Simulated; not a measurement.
The cost of calculations on Li4Se

Li4Se has 5 atoms, and is taken here as neutral and with spin multiplicity 3, which need not be its ground state. A run at the CCSD(T)/def2-TZVPP level (124 basis functions) needed 51 s, on 4 threads of an Arm Neoverse N1, building on an earlier run. Every run below took under a minute.

Neighbour distances: Li–Se 2.36 to 2.44 Å, Li–Li 2.78 to 2.98 Å. Single points, run with an electronic-structure code. Settings: unrestricted; no search from other starts. Hardware for each run: 4 threads of an Arm Neoverse N1.

Method      Basis                       Energy (hartree)  Correlation energy (hartree)  Wall time  Notes
BLYP-D4     def2-TZVP (104 functions)   −2431.75057       –                             2.4 s      started from an earlier run
PBE-D4      def2-TZVP (104 functions)   −2431.27745       –                             2.1 s      started from an earlier run
r²SCAN-D4   def2-TZVP (104 functions)   −2431.70178       –                             6.0 s      started from an earlier run
HF          6-31G (63 functions)        −2429.38899       –                             0.70 s
HSE06-D4    def2-TZVP (104 functions)   −2431.37233       –                             2.9 s      started from an earlier run
r²SCAN0-D4  def2-TZVP (104 functions)   −2431.69335       –                             6.5 s      started from an earlier run
ωB97M-V     def2-TZVP (104 functions)   −2431.54381       –                             14 s       started from an earlier run
MP2         def2-TZVP (104 functions)   −2430.17660       −0.41877                      1.1 s      9 frozen orbitals; started from an earlier run
RPA@PBE     def2-TZVP (104 functions)   −2430.46153       −0.73217                      3.2 s      9 frozen orbitals; started from an earlier run
CCSD(T)     def2-TZVPP (124 functions)  −2430.22258       −0.46195                      51 s       9 frozen orbitals; started from an earlier run

No ratio to PBE-D4/def2-TZVP is drawn for the higher levels, because of different settings or a start from an earlier run.

The CCSD(T)/def2-TZVPP run was launched with:
    dft run in.yaml --threads 4 --pin off --events-out ev --progress --plain --max-ram 3916MiB

Each time is the wall time of a single run on a host shared with other jobs, which makes it rough. The program was a development build of December 2026, and later builds may differ in speed. The results hold for the settings shown, and need not be converged.
